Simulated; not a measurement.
# What HF and r²SCAN cost for BNHOF

BNHOF (SMILES O=[NH+][B]F) has 5 atoms, and is taken here with a charge of +1 and with spin multiplicity 2. A run at the r²SCAN-D4/def2-SVP level (61 basis functions) needed 2.1 s, on 1 thread of an Arm Neoverse V1. Every run below took under ten seconds.

Neighbour distances: N–O 1.24 Å, B–F 1.23 Å, B–N 1.36 Å, N–H 1.07 Å. Single points, computed with an electronic-structure code. Settings: unrestricted. Hardware for each run: 1 thread of an Arm Neoverse V1.

| Method | Basis | Energy (hartree) | Wall time | Notes |
| --- | --- | --- | --- | --- |
| r²SCAN-D4 | def2-SVP (61 functions) | −254.56161 | 2.1 s | no search from other starts |
| HF | STO-3G (21 functions) | −250.33002 | 0.20 s |  |

No ratio is drawn from the two times, since the runs differ in settings.

The r²SCAN-D4/def2-SVP run was launched with `dft run input.yaml --threads 1 --pin off --max-ram 2610MiB --events-out events.jsonl --progress --plain --runs-dir runs`.

Each time is the wall time of a single run on a shared host, where other jobs can slow it. The times of the program are those of a development build of December 2026. Unless noted, its times include a search for a lower state from other starts. Results belong to these settings; their convergence is not shown here.
